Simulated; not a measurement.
# AlSnSiH5ClF: results and run times by method

AlSnSiH5ClF has 10 atoms, and is taken here as neutral and with spin multiplicity 1. A run at the r²SCAN-D4/def2-SVP level (119 basis functions) finished in 2.2 s, on 2 threads of an Intel Xeon 6975P-C (Granite Rapids).

Neighbour distances include: Sn–Cl 2.41 Å, Al–Sn 2.71 Å, Al–Si 2.73 Å, Al–F 1.65 Å. Single points, run with an electronic-structure code. Each one ran with 2 threads of an Intel Xeon 6975P-C (Granite Rapids).

| Method | Basis | Energy (hartree) | HOMO–LUMO gap (eV) | Wall time | Notes |
| --- | --- | --- | --- | --- | --- |
| r²SCAN-D4 | def2-SVP (119 functions) | −1308.81841 | 1.72 | 2.2 s | no search from other starts; core potential |
| HF | STO-3G (64 functions) | −7043.26436 | – | 0.73 s |  |

No cost ratio is given, since the runs differ in settings.

The r²SCAN-D4/def2-SVP run was launched with `dft run input.yaml --threads 2 --pin off --max-ram 4350MiB --events-out events.jsonl --progress --plain --runs-dir runs`.

Times are wall-clock times, each measured once on a host shared with other jobs, which makes it rough. The times of the program are those of a development build of December 2026. Unless noted, its times include a search for a lower state from other starts. The results hold for the settings shown, and need not be converged.
